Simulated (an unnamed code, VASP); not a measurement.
# The cost of calculations on SrMg2Bi2

The system is a crystal of composition SrMg2Bi2. A relaxation of cell and atoms at the r²SCAN+rVV10 level (10 atoms, 4×4×4 k mesh) needed 2.0 min in the unnamed code, on 2 threads of an AMD EPYC 7R13 (Zen 3).

Starting cell: 10 atoms, space group I4/mcm, edges of 7.479 Å, angles of 102.5°, 102.5° and 124.6°, 30.49 Å³ per atom. Relaxation of cell and atoms, run with the unnamed code. Settings: plane waves to 500 eV with PAW; a 4×4×4 k mesh; no spin polarisation. r²SCAN+rVV10 took 2.0 min on 2 threads of an AMD EPYC 7R13 (Zen 3). Result: relaxed volume 31.09 Å³/atom, no gap.

The cell is the same as at the start above. Single point with forces and stress, computed with VASP 6.6.1. Settings: plane waves to 600 eV with PAW (Bi_d, Mg, Sr_sv); a 4×4×4 k mesh; no spin polarisation; PBEsol. Result: no gap, pressure 0.0 GPa, largest force 0.009 eV/Å.

The r²SCAN+rVV10 run was launched with `dft run input.yaml --threads 2 --pin off --max-ram 29491MiB --backend cpu --events-out ev --progress --plain --runs-dir out`.

Each time is the wall time of a single run on a shared host, where other jobs can slow it. The times of the unnamed code are those of a development build of December 2026. Results belong to these settings; their convergence is not shown here.
